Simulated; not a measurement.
# What PBE0 and CCSD(T) cost for ZnHI

ZnHI (SMILES [ZnH][I]) has 3 atoms, and is taken here as neutral and with spin multiplicity 3, which need not be its ground state. A run at the CCSD(T)/def2-TZVPP level (128 basis functions) needed 1.8 min, on 1 thread of an Arm Neoverse V1. Every run below took under five minutes.

Neighbour distances: Zn–I 2.63 Å, Zn–H 1.82 Å. Single points, computed with an electronic-structure code. Settings: unrestricted; core potential. Each run used 1 thread of an Arm Neoverse V1.
- PBE0 (def2-TZVPD, 119 functions; also forces): 8.1 s; energy −2077.40252 hartree, dipole 1.29 D
- CCSD(T) (def2-TZVPP, 128 functions; 9 frozen orbitals): 1.8 min; energy −2076.23295 hartree, correlation energy −1.23474 hartree

No ratio is drawn from the two times, since the runs differ in settings.

The CCSD(T)/def2-TZVPP run was launched with `dft run input.yaml --threads 1 --pin off --max-ram 2610MiB --events-out events.jsonl --progress --plain --runs-dir runs`.

Each time is the wall time of a single run on a shared host, where other jobs can slow it. The times of the program are those of a development build of December 2026. Unless noted, its times include a search for a lower state from other starts. Results belong to these settings; their convergence is not shown here.
